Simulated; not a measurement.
# How long does PBE0 take for C5H8CuNSi?

C5H8CuNSi has 16 atoms, and is taken here with a charge of −1 and with spin multiplicity 2. A run at the PBE0-D4/def2-SVP level (173 basis functions) needed 10 s, on 4 threads of an Arm Neoverse V1.

Neighbour distances include: Cu–Si 2.26 Å, Cu–N 1.95 Å, C–N 1.35 Å, C–C 1.40 Å. Single points, computed with an electronic-structure code. Settings: def2-SVP (173 functions); unrestricted; no search from other starts. Each one ran with 4 threads of an Arm Neoverse V1.
- PBE-D4 (started from an earlier run): 6.0 s; energy −2178.93548 hartree
- PBE0-D4: 10 s; energy −2178.98672 hartree
- ωB97M-V (started from an earlier run): 35 s; energy −2179.40286 hartree

No ratio to PBE-D4 is drawn for PBE0-D4 or ωB97M-V, because of different settings or a start from an earlier run. The highest filled level lies above zero in at least one run, where the extra charge is then held only by the finite basis.

The PBE0-D4 run was launched with `dft run in.yaml --threads 4 --pin off --events-out ev --progress --plain --max-ram 4787MiB`.

Times are wall-clock times, each measured once on a shared host, where other jobs can slow it. The times of the program are those of a development build of December 2026. Results belong to these settings; their convergence is not shown here.
